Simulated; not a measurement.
The cost of calculations on C3H11AlO6Si

C3H11AlO6Si has 22 atoms, and is taken here as neutral and with spin multiplicity 1. A run at the CCSD(T)/def2-TZVPP level took 67 s, on one NVIDIA H100 GPU and 4 threads of an AMD EPYC 7R13 (Zen 3).

Neighbour distances include: Al–Si 2.60 Å, Si–O 1.62 to 1.75 Å, Al–O 1.71 to 1.95 Å, C–O 1.41 to 1.42 Å. Single points, computed with an electronic-structure code. Settings: def2-TZVPP. Each run used one NVIDIA H100 GPU and 4 threads of an AMD EPYC 7R13 (Zen 3).

Method     Energy (hartree)  Dipole (D)  Wall time  Notes
PBE-D4     −1103.93356       1.69        8.2 s      also forces
r²SCAN-D4  −1104.52035       1.73        9.6 s      also forces
B3LYP-D4   −1104.93460       1.74        8.1 s      also forces
PBE0-D4    −1104.00167       1.74        7.3 s      also forces
ωB97M-V    −1104.63697       1.75        6.7 s      also forces
PBE-QIDH   −1103.74951       –           6.3 s
MP2        −1102.83250       –           3.8 s
CCSD(T)    −1102.96125       –           67 s

No ratio to PBE-D4 is drawn for the higher levels, because of different settings or a GPU on a shared host.

Times are wall-clock times, each measured once on a host shared with other jobs, which makes it rough. Other jobs may have used the GPU too. The times of the program are those of a development build of December 2026. Unless noted, its times include a search for a lower state from other starts. The results hold for the settings shown, and need not be converged.
